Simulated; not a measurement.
# Timings for GeSiNH3Cl: HF and r²SCAN

GeSiNH3Cl (SMILES [NH]1[SiH][Cl]->[GeH]1) has 7 atoms, and is taken here as neutral and with spin multiplicity 2. A run at the r²SCAN-D4/def2-SVP level (97 basis functions) took 3.3 s, on 2 threads of an Arm Neoverse V2. Every run below took under ten seconds.

Neighbour distances include: Ge–Cl 2.47 Å, Ge–N 1.97 Å, Si–Cl 2.18 Å, Si–N 1.69 Å. Single points, run with an electronic-structure code. Settings: unrestricted. Each one ran with 2 threads of an Arm Neoverse V2.

| Method | Basis | Energy (hartree) | Wall time | Notes |
| --- | --- | --- | --- | --- |
| r²SCAN-D4 | def2-SVP (97 functions) | −2882.62129 | 3.3 s | no search from other starts |
| HF | STO-3G (44 functions) | −2847.40582 | 0.48 s |  |

No cost ratio is given, since the runs differ in settings.

The r²SCAN-D4/def2-SVP run was launched with `dft run input.yaml --threads 2 --pin off --max-ram 4350MiB --events-out events.jsonl --progress --plain --runs-dir runs`.

Times are wall-clock times, each measured once on a shared host, where other jobs can slow it. The program was a development build of December 2026, and later builds may differ in speed. Unless noted, its times include a search for a lower state from other starts. The results hold for the settings shown, and need not be converged.
